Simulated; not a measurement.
The cost of calculations on BiSbS3

The system is a crystal of composition BiSbS3. A run at the r²SCAN level (10 atoms, 8×8×4 k mesh) finished in 3.6 min, on 1 thread of an AMD EPYC 7R43 (Zen 3).

Starting cell: 10 atoms, space group C2/m, edges of 7.722, 7.722 and 10.789 Å, angles of 83.5°, 83.5° and 29.6°, 31.54 Å³ per atom. Relaxation of cell and atoms, run with an electronic-structure code. Settings: plane waves to 420 eV with PAW; an 8×8×4 k mesh; no spin polarisation. PBE took 4.9 min on 3 threads of an AMD EPYC 7R43 (Zen 3). Result: relaxed volume 31.50 Å³/atom, gap 1.16 eV.

The cell is the same as at the start above. Single point with forces and stress, computed with an electronic-structure code. Settings: plane waves to 500 eV with PAW; an 8×8×4 k mesh; no spin polarisation. r²SCAN took 3.6 min on 1 thread of an AMD EPYC 7R43 (Zen 3). Result: gap 1.41 eV, pressure −1.1 GPa, largest force 0.258 eV/Å.

The r²SCAN run was launched with:
    dft run input.yaml --threads 1 --pin off --max-ram 2560MiB --backend cpu --events-out ev --progress --plain --runs-dir out

Times are wall-clock times, each measured once on a shared host, where other jobs can slow it. The times of the program are those of a development build of December 2026. Gaps are read on the k mesh, which can miss the band edges. Results belong to these settings; their convergence is not shown here.
